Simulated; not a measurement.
How long does r²SCAN take for C6H5ClF?

C6H5ClF (SMILES CC=C(F)c1c[c+]1Cl) has 13 atoms, and is taken here with a charge of +1 and with spin multiplicity 1. A run at the r²SCAN-D4/def2-SVP level (141 basis functions) needed 2.1 s, on 4 threads of an Arm Neoverse V1. Every run below took under ten seconds.

Neighbour distances: C–Cl 1.62 Å, C–F 1.34 Å, C–C 1.36 to 1.46 Å, C–H 1.07 to 1.09 Å. Single points, computed with an electronic-structure code. Each one ran with 4 threads of an Arm Neoverse V1.

Method     Basis                     Energy (hartree)  Wall time  Notes
r²SCAN-D4  def2-SVP (141 functions)  −790.70984        2.1 s      no search from other starts
HF         STO-3G (49 functions)     −779.60667        0.20 s

No ratio is drawn from the two times, since the runs differ in settings.

The r²SCAN-D4/def2-SVP run was launched with:
    dft run input.yaml --threads 4 --pin off --max-ram 7830MiB --events-out events.jsonl --progress --plain --runs-dir runs

Each time is the wall time of a single run on a shared host, where other jobs can slow it. The program was a development build of December 2026, and later builds may differ in speed. Unless noted, its times include a search for a lower state from other starts. The results hold for the settings shown, and need not be converged.
